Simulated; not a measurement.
# What PBE and r²SCAN cost for Ti2Sn

The system is a crystal of composition Ti2Sn. A relaxation of cell and atoms at the r²SCAN level (6 atoms, 4×4×4 k mesh) finished in 25 s, on 1 thread of an Arm Neoverse V2.

Starting cell: 6 atoms, space group Fd-3m, edges of 5.336 Å, angles of 60°, 17.91 Å³ per atom. Relaxations of cell and atoms, run with an electronic-structure code. Settings: a 4×4×4 k mesh; no spin polarisation.

| Method | Basis | Relaxed volume (Å³/atom) | Gap (eV) | Wall time | Hardware |
| --- | --- | --- | --- | --- | --- |
| PBE | PAW, 420 eV | 19.28 | none | 14 s | 1 thread, Arm Neoverse V1 |
| r²SCAN | PAW, 500 eV | 19.00 | none | 25 s | 1 thread, Arm Neoverse V2 |

No cost ratio is given, since the runs differ in hardware and settings.

The r²SCAN run was launched with `dft run input.yaml --threads 1 --pin off --max-ram 3072MiB --backend cpu --events-out ev --progress --plain --runs-dir out`.

Each time is the wall time of a single run on a host shared with other jobs, which makes it rough. The program was a development build of December 2026, and later builds may differ in speed. Results belong to these settings; their convergence is not shown here.
